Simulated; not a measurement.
# C2H4Ga: results and run times by method

C2H4Ga (SMILES C[CH][Ga]) has 7 atoms, and is taken here as neutral and with spin multiplicity 2. A run at the CCSD(T)/def2-SVP level (80 basis functions) finished in 11 s, on 1 thread of an Intel Xeon 6975P-C (Granite Rapids). Every run below took under a minute.

Neighbour distances: Ga–C 2.01 Å, C–C 1.49 Å, C–H 1.10 to 1.11 Å. Single points, computed with an electronic-structure code. Settings: unrestricted. Each one ran with 1 thread of an Intel Xeon 6975P-C (Granite Rapids).

| Method | Basis | Energy (hartree) | Correlation energy (hartree) | Wall time | Notes |
| --- | --- | --- | --- | --- | --- |
| MP2 | def2-TZVPP (166 functions) | −2001.80257 | −0.51877 | 11 s | 11 frozen orbitals |
| CCSD(T) | def2-SVP (80 functions) | −2001.44483 | −0.49507 | 11 s | 11 frozen orbitals |

No ratio is drawn from the two times, since the runs differ in settings.

Another geometry was used too. Neighbour distances: Ga–C 2.09 Å, C–C 1.50 Å, C–H 1.09 to 1.10 Å. Single point, run with an electronic-structure code. Settings: def2-SVP (80 functions); unrestricted; no search from other starts. r²SCAN-D4 took 2.4 s on 1 thread of an Intel Xeon 6975P-C (Granite Rapids). Result: energy −2003.03043 hartree.

The CCSD(T)/def2-SVP run was launched with `dft run input.yaml --threads 1 --pin off --max-ram 2610MiB --events-out events.jsonl --progress --plain --runs-dir runs`.

Times are wall-clock times, each measured once on a shared host, where other jobs can slow it. The times of the program are those of a development build of December 2026. Unless noted, its times include a search for a lower state from other starts. The results hold for the settings shown, and need not be converged.
